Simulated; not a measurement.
# RbPbCl3 at 4 levels of theory: results, times and hardware

The system is a crystal of composition RbPbCl3. A run at the HSE06 level (10 atoms, 4×2×4 k mesh) finished in 2.1 min, on 8 threads of an Arm Neoverse V2.

Cell: 10 atoms, space group Cmcm, edges of 4.278, 10.707 and 7.333 Å, angles of 90°, 107° and 90°, 32.12 Å³ per atom. Single points with forces, stress and bands on a path, computed with an electronic-structure code. Settings: no spin polarisation. Each run used 8 threads of an Arm Neoverse V2.
- PBE (plane waves to 420 eV with PAW; 6×4×6 mesh): 8.8 s; gap 3.28 eV, pressure 0.9 GPa, largest force 0.031 eV/Å
- r²SCAN (plane waves to 500 eV with PAW; 6×4×6 mesh; also fields on a grid): 13 s; gap 3.71 eV, pressure 0.0 GPa, largest force 0.008 eV/Å
- HSE06 (plane waves to 420 eV with PAW; 4×2×4 mesh; also fields on a grid): 2.1 min; gap 4.21 eV, pressure 0.4 GPa, largest force 0.043 eV/Å
- PBE0 (plane waves to 420 eV with PAW; 4×2×4 mesh): 2.1 min; gap 4.91 eV, pressure 0.4 GPa, largest force 0.045 eV/Å

No ratio to PBE is drawn for r²SCAN, HSE06 or PBE0, since the runs differ in settings.

Starting cell: 10 atoms, space group Cmcm, edges of 4.331, 10.769 and 7.524 Å, angles of 90°, 106.7° and 90°, 33.61 Å³ per atom. Relaxation of cell and atoms, run with an electronic-structure code. Settings: plane waves to 500 eV with PAW; a 6×2×6 k mesh; no spin polarisation. r²SCAN took 79 s on 8 threads of an Arm Neoverse V2. Result: relaxed volume 32.12 Å³/atom, gap 3.71 eV.

The HSE06 run was launched with `dft run input.yaml --threads 8 --pin off --max-ram 11059MiB --backend cpu --events-out ev --progress --plain --runs-dir out`.

Each time is the wall time of a single run on a host shared with other jobs, which makes it rough. The times of the program are those of a development build of December 2026. Gaps are read on the k mesh, which can miss the band edges. The results hold for the settings shown, and need not be converged.
